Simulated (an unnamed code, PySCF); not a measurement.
# The cost of calculations on C7H4FN

C7H4FN has 13 atoms, and is taken here with a charge of +1 and with spin multiplicity 2. A run at the PBE0/def2-SVPD level (215 basis functions) needed 6.0 s in the unnamed code, on 4 threads of an AMD EPYC 9R45 (Zen 5).

Neighbour distances: C–F 1.33 Å, C–N 1.16 Å, C–C 1.39 to 1.43 Å, C–H 1.09 Å. Single point, run with the unnamed code. Settings: def2-SVPD (215 functions); unrestricted. PBE0 took 6.0 s on 4 threads of an AMD EPYC 9R45 (Zen 5). Result: energy −422.59790 hartree.

Another geometry was used too. Neighbour distances: C–F 1.28 Å, C–N 1.16 Å, C–C 1.38 to 1.46 Å, C–H 1.09 Å. Single point with fields on a grid, computed with PySCF 2.14.0 (with in-house routines). Settings: ma-def2-TZVP (339 functions); unrestricted; density fitting; ωB97X-D3(BJ). Result: energy −423.67088 hartree.

The PBE0/def2-SVPD run was launched with `dft run input.yaml --threads 4 --pin off --max-ram 7830MiB --events-out events.jsonl --progress --plain --runs-dir runs`.

Times are wall-clock times, each measured once on a host shared with other jobs, which makes it rough. The times of the unnamed code are those of a development build of December 2026. Unless noted, its times include a search for a lower state from other starts. The results hold for the settings shown, and need not be converged.
